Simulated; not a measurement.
# Timings for C4H10F3NZr: ωB97X and B2PLYP

C4H10F3NZr (SMILES CC(C)(C)[NH][Zr]([F])([F])[F]) has 19 atoms, and is taken here as neutral and with spin multiplicity 3, which need not be its ground state. A run at the B2PLYP/def2-SVPD level (283 basis functions) took 38 s, on one NVIDIA H100 GPU and 5 threads of an AMD EPYC 7R13 (Zen 3).

Neighbour distances include: Zr–F 1.90 to 1.91 Å, Zr–N 2.01 Å, C–N 1.46 Å, C–C 1.53 Å. Single points with forces, run with an electronic-structure code. Settings: unrestricted; core potential.
- ωB97X (def2-mTZVPP, 255 functions; density fitting): 2.6 min on 5 threads of an AMD EPYC 7R13 (Zen 3); energy −559.98636 hartree, dipole 8.53 D
- B2PLYP (def2-SVPD, 283 functions; 8 frozen orbitals): 38 s on one NVIDIA H100 GPU and 5 threads of an AMD EPYC 7R13 (Zen 3); energy −559.00086 hartree

No cost ratio is given, since the runs differ in hardware and settings.

The B2PLYP/def2-SVPD run was launched with `dft run in.yaml --threads 5 --pin off --events-out ev --progress --plain --max-ram 66560MiB --backend cuda --devices 0, --max-vram 37GiB`.

Each time is the wall time of a single run on a shared host, where other jobs can slow it. Other jobs may have used the GPU too. The times of the program are those of a development build of December 2026. Unless noted, its times include a search for a lower state from other starts. The results hold for the settings shown, and need not be converged.
